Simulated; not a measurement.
# Timings for Sn3Bi2: PBE, PBE0 and more

Sn3Bi2 has 5 atoms, and is taken here with a charge of −1 and with spin multiplicity 2. A run at the PBE0-D4/def2-TZVPD level (280 basis functions) needed 65 s, on 4 threads of an Intel Xeon at 2.5 GHz. Every run below took under five minutes.

Neighbour distances: Bi–Bi 3.08 Å, Sn–Bi 3.04 to 3.17 Å, Sn–Sn 2.92 Å. Single points, computed with an electronic-structure code. Settings: def2-TZVPD (280 functions); unrestricted; no search from other starts; core potential. Each run used 4 threads of an Intel Xeon at 2.5 GHz.
- PBE-D4 (started from an earlier run): 20 s; energy −1072.54012 hartree
- r²SCAN-D4 (started from an earlier run): 46 s; energy −1072.90596 hartree
- PBE0-D4: 65 s; energy −1072.49868 hartree

No ratio to PBE-D4 is drawn for r²SCAN-D4 or PBE0-D4, because of different settings or a start from an earlier run. The highest filled level lies above zero in at least one run, where the extra charge is then held only by the finite basis.

The PBE0-D4 run was launched with `dft run in.yaml --threads 4 --pin off --events-out ev --progress --plain --max-ram 4787MiB`.

Times are wall-clock times, each measured once on a shared host, where other jobs can slow it. The times of the program are those of a development build of December 2026. Results belong to these settings; their convergence is not shown here.
